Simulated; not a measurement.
# C3H3F2Li: results and run times by method

C3H3F2Li has 9 atoms, and is taken here as neutral and with spin multiplicity 1. A run at the r²SCAN-D4/def2-SVP level (94 basis functions) took 1.8 s, on 2 threads of an Arm Neoverse V1. Every run below took under ten seconds.

Neighbour distances include: C–F 1.31 Å, C–C 1.29 to 1.54 Å, Li–F 1.53 Å, Li–C 2.34 Å. Single points, run with an electronic-structure code. Each one ran with 2 threads of an Arm Neoverse V1.
- r²SCAN-D4 (def2-SVP, 94 functions; no search from other starts): 1.8 s; energy −322.86405 hartree
- HF (STO-3G, 33 functions): 0.22 s; energy −317.24420 hartree

No ratio is drawn from the two times, since the runs differ in settings.

The r²SCAN-D4/def2-SVP run was launched with `dft run input.yaml --threads 2 --pin off --max-ram 4350MiB --events-out events.jsonl --progress --plain --runs-dir runs`.

Times are wall-clock times, each measured once on a host shared with other jobs, which makes it rough. The times of the program are those of a development build of December 2026. Unless noted, its times include a search for a lower state from other starts. Results belong to these settings; their convergence is not shown here.
